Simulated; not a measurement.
# Zr3SnO8: results and run times by method

The system is a periodic cell of composition Zr3SnO8. A run at the HSE06 level (12 atoms, 4×4×4 k mesh) needed 66 s, on 8 threads of an Intel Xeon 6975P-C (Granite Rapids). Every run below took under five minutes.

Cell: 12 atoms, space group P1, edges of 5.394, 5.123 and 5.147 Å, angles of 88.2°, 97.4° and 89.6°, 11.75 Å³ per atom. Single points with forces and stress, computed with an electronic-structure code. Settings: no spin polarisation.

| Method | Basis | k mesh | Gap (eV) | Pressure (GPa) | Largest force (eV/Å) | Wall time | Hardware |
| --- | --- | --- | --- | --- | --- | --- | --- |
| PBEsol | PAW (an earlier set), 420 eV | 4×4×4 | 3.34 | 0.0 | 0.000 | 15 s | 3 threads, Intel Xeon at 2.3 GHz |
| r²SCAN | PAW (an earlier set), 500 eV | 4×6×6 | 3.98 | 1.9 | 0.299 | 13 s | 8 threads, Intel Xeon Platinum 8488C (Sapphire Rapids) |
| HSE06 | PAW (an earlier set), 420 eV | 4×4×4 | 5.03 | −0.3 | 0.270 | 66 s | 8 threads, Intel Xeon 6975P-C (Granite Rapids) |

No ratio to PBEsol is drawn for r²SCAN or HSE06, since the runs differ in hardware and settings. The gap is 1.69 eV wider with HSE06 than with PBEsol.

Starting cell: 12 atoms, space group P1, edges of 5.251, 5.035 and 5.063 Å, angles of 90°, 11.15 Å³ per atom. Relaxations of cell and atoms, run with an electronic-structure code. Settings: a 4×6×6 k mesh; no spin polarisation.

| Method | Basis | Relaxed volume (Å³/atom) | Gap (eV) | Wall time | Hardware | Notes |
| --- | --- | --- | --- | --- | --- | --- |
| PBEsol | PAW (an earlier set), 420 eV | 11.75 | 3.34 | 3.6 min | 8 threads, Intel Xeon Platinum 8259CL (Cascade Lake) |  |
| r²SCAN | PAW (an earlier set), 500 eV | 11.85 | 4.08 | 2.1 min | 8 threads, Intel Xeon 6975P-C (Granite Rapids) | also fields on a grid |

No cost ratio is given, since the runs differ in hardware and settings.

The HSE06 run was launched with `dft run input.yaml --threads 8 --pin off --max-ram 22528MiB --backend cpu --events-out ev --progress --plain --runs-dir out`.

Each time is the wall time of a single run on a host shared with other jobs, which makes it rough. The times of the program are those of a development build of December 2026. Gaps are read on the k mesh, which can miss the band edges. The results hold for the settings shown, and need not be converged.
